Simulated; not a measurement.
# What BLYP and CCSD(T) cost for B4H4S

B4H4S has 9 atoms, and is taken here as neutral and with spin multiplicity 1. A run at the CCSD(T)/def2-TZVPP level (222 basis functions) took 35 s, on 4 threads of an Arm Neoverse V2, building on an earlier run. Every run below took under a minute.

Neighbour distances: B–S 1.93 to 2.03 Å, B–B 1.67 to 1.75 Å, B–H 1.20 to 1.21 Å. Single points, computed with an electronic-structure code. Settings: no search from other starts. Each run used 4 threads of an Arm Neoverse V2.

| Method | Basis | Energy (hartree) | Correlation energy (hartree) | HOMO–LUMO gap (eV) | Wall time | Notes |
| --- | --- | --- | --- | --- | --- | --- |
| BLYP-D4 | def2-TZVP (185 functions) | −499.95798 | – | 2.83 | 1.2 s | started from an earlier run |
| revPBE-D4 | def2-TZVP (185 functions) | −499.94710 | – | 2.85 | 1.1 s | started from an earlier run |
| r²SCAN-D4 | def2-TZVP (185 functions) | −499.92383 | – | 3.11 | 2.3 s | started from an earlier run |
| HF | 6-31G (57 functions) | −498.37672 | – | 9.92 | 0.20 s |  |
| B3LYP-D4 | def2-TZVP (185 functions) | −500.04595 | – | 4.24 | 1.4 s | started from an earlier run |
| PBE0-D4 | def2-TZVP (185 functions) | −499.73938 | – | 4.63 | 1.4 s | started from an earlier run |
| ωB97M-V | def2-TZVP (185 functions) | −499.92705 | – | 8.71 | 4.7 s | started from an earlier run |
| MP2 | def2-TZVP (185 functions) | −499.17192 | −0.62077 | – | 1.4 s | 9 frozen orbitals; started from an earlier run |
| RPA@PBE | def2-TZVP (185 functions) | −499.53843 | −1.02800 | – | 2.5 s | 9 frozen orbitals; started from an earlier run |
| CCSD(T) | def2-TZVPP (222 functions) | −499.24871 | −0.69685 | – | 35 s | 9 frozen orbitals; started from an earlier run |

No ratio to BLYP-D4/def2-TZVP is drawn for the higher levels, because of different settings or a start from an earlier run.

The CCSD(T)/def2-TZVPP run was launched with `dft run in.yaml --threads 4 --pin off --events-out ev --progress --plain --max-ram 3916MiB`.

Each time is the wall time of a single run on a host shared with other jobs, which makes it rough. The program was a development build of December 2026, and later builds may differ in speed. The results hold for the settings shown, and need not be converged.
